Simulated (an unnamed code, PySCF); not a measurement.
# How long does CCSD(T) take for C3H9FSi?

C3H9FSi (SMILES C[Si](C)(C)F) has 14 atoms, and is taken here as neutral and with spin multiplicity 1. A run at the CCSD(T)/def2-TZVPP level (292 basis functions) took 4.2 min in the unnamed code, on 4 threads of an AMD EPYC 7B13 (Zen 3).

Neighbour distances: Si–F 1.61 Å, Si–C 1.86 Å, C–H 1.09 Å. Single points, run with the unnamed code. Each one ran with 4 threads of an AMD EPYC 7B13 (Zen 3).

| Method | Basis | Energy (hartree) | Correlation energy (hartree) | HOMO–LUMO gap (eV) | Dipole (D) | Wall time | Notes |
| --- | --- | --- | --- | --- | --- | --- | --- |
| LDA | def2-TZVPP (292 functions) | −506.33079 | – | 7.35 | – | 1.5 s |  |
| revPBE-D4 | def2-TZVPP (292 functions) | −509.17461 | – | 7.39 | – | 2.2 s |  |
| B97M-V | def2-TZVPP (292 functions) | −509.18106 | – | 7.87 | – | 7.0 s |  |
| r²SCAN-D4 | def2-TZVPP (292 functions) | −509.14468 | – | 8.50 | 1.76 | 4.3 s | also forces |
| CAM-B3LYP-D4 | def2-TZVPP (292 functions) | −509.20670 | – | 11.64 | – | 4.0 s |  |
| HSE06-D4 | def2-TZVPP (292 functions) | −508.90423 | – | 8.74 | – | 4.0 s |  |
| PBE0-D4 | def2-TZVPP (292 functions) | −508.92349 | – | 9.50 | – | 3.5 s |  |
| PBE-QIDH | def2-TZVPP (292 functions) | −508.80766 | – | – | – | 6.5 s | 9 frozen orbitals |
| MP2 | def2-QZVPP (568 functions) | −508.42700 | −0.97693 | – | – | 30 s | 9 frozen orbitals |
| RPA@PBE | def2-TZVPP (292 functions) | −508.88679 | −1.51071 | – | – | 6.0 s | 9 frozen orbitals |
| CCSD(T) | def2-TZVPP (292 functions) | −508.42361 | −0.99327 | – | – | 4.2 min | 9 frozen orbitals |

On like hardware and at like settings, PBE-QIDH/def2-TZVPP took about 4.3 times as long as LDA/def2-TZVPP, RPA@PBE/def2-TZVPP about 4.0 times and CCSD(T)/def2-TZVPP about 170 times. No ratio to LDA/def2-TZVPP is drawn for r²SCAN-D4/def2-TZVPP or MP2/def2-QZVPP, since the runs differ in settings.

Neighbour distances: Si–F 1.61 Å, Si–C 1.86 Å, C–H 1.09 Å. The geometry need not be a minimum. Single points, computed with the unnamed code.

| Method | Basis | Energy (hartree) | Correlation energy (hartree) | Wall time | Hardware | Notes |
| --- | --- | --- | --- | --- | --- | --- |
| PBE-D4 | def2-TZVPP (292 functions) | −508.86792 | – | 1.9 s | 4 threads, AMD EPYC 7R13 (Zen 3) |  |
| MP2 | def2-QZVPP (568 functions) | −508.42700 | −0.97692 | 5.0 s | 1 × NVIDIA H100 + 4 threads, AMD EPYC 7R13 (Zen 3) | 9 frozen orbitals |
| CCSD(T) | def2-TZVPP (292 functions) | −508.42361 | −0.99326 | 7.0 s | 1 × NVIDIA H100 + 4 threads, AMD EPYC 7R13 (Zen 3) | 9 frozen orbitals |

No ratio to PBE-D4/def2-TZVPP is drawn for MP2/def2-QZVPP or CCSD(T)/def2-TZVPP, since the runs differ in hardware or settings.

Neighbour distances: Si–F 1.61 Å, Si–C 1.86 Å, C–H 1.09 Å. Single points, computed with PySCF 2.14.0. Settings: density fitting. Each one ran with 2 threads of an AMD EPYC 7R43 (Zen 3).

| Method | Basis | Energy (hartree) | Correlation energy (hartree) | HOMO–LUMO gap (eV) | Dipole (D) | Notes |
| --- | --- | --- | --- | --- | --- | --- |
| PBE-D4 | def2-TZVPP (292 functions) | −508.86807 | – | 7.36 | 1.73 |  |
| r²SCAN-D4 | def2-TZVPP (292 functions) | −509.14478 | – | 8.50 | 1.76 |  |
| ωB97M-V | def2-TZVPP (292 functions) | −509.16263 | – | 13.12 | 1.76 |  |
| PBE-QIDH | def2-TZVPP (292 functions) | −508.80759 | – | – | – | 9 frozen orbitals |
| MP2 | def2-TZVPP (292 functions) | −508.33927 | −0.90898 | – | – | 9 frozen orbitals |
| CCSD(T) | def2-SVP (119 functions) | −507.85774 | −0.79742 | – | – | 9 frozen orbitals |

Neighbour distances at the start: Si–F 1.59 Å, Si–C 1.87 Å, C–H 1.11 Å. Geometry optimisations, run with the unnamed code. Settings: 6-31G (67 functions).

| Method | Energy (hartree) | Dipole (D) | Wall time | Hardware |
| --- | --- | --- | --- | --- |
| PBE-D4 | −508.66015 | 2.70 | 52 s | 1 thread, Arm Neoverse V1 |
| r²SCAN-D4 | −508.92608 | 2.76 | 71 s | 1 thread, Arm Neoverse V2 |
| B3LYP-D4 | −509.11099 | 2.78 | 48 s | 1 thread, Arm Neoverse V1 |

No ratio to PBE-D4 is drawn for r²SCAN-D4 or B3LYP-D4, because of different hardware or possibly different numbers of steps.

The CCSD(T)/def2-TZVPP (CPU) run was launched with `dft run in.yaml --threads 4 --pin off --events-out ev --progress --plain --max-ram 10444MiB`.

Times are wall-clock times, each measured once on a host shared with other jobs, which makes it rough. Other jobs may have used the GPU too. The unnamed code was a development build of December 2026, and later builds may differ in speed. Unless noted, its times include a search for a lower state from other starts. The results hold for the settings shown, and need not be converged.
